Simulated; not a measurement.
# What PBE and PBE0 cost for C17H12F6S3

C17H12F6S3 has 38 atoms, and is taken here with a charge of +1 and with spin multiplicity 2. A run at the PBE0-D4/def2-TZVP level (896 basis functions) took 10 s, on one NVIDIA H100 GPU and 2 threads of an AMD EPYC 7R13 (Zen 3).

Neighbour distances: C–S 1.73 to 1.75 Å, C–F 1.35 to 1.36 Å, C–C 1.38 to 1.50 Å, C–H 1.10 to 1.11 Å. Single points, computed with an electronic-structure code. Settings: def2-TZVP (896 functions); unrestricted; no search from other starts; density fitting. Each one ran with one NVIDIA H100 GPU and 2 threads of an AMD EPYC 7R13 (Zen 3).

| Method | Energy (hartree) | Wall time | Notes |
| --- | --- | --- | --- |
| PBE-D4 | −2447.15952 | 12 s | started from an earlier run |
| PBE0-D4 | −2447.27524 | 10 s |  |

No cost ratio is given, since the runs differ in settings.

The PBE0-D4 run was launched with `dft run in.yaml --threads 2 --pin off --events-out ev --progress --plain --max-ram 32768MiB --backend cuda --devices 0, --max-vram 18GiB`.

Times are wall-clock times, each measured once on a host shared with other jobs, which makes it rough. Other jobs may have used the GPU too. The times of the program are those of a development build of December 2026. Results belong to these settings; their convergence is not shown here.
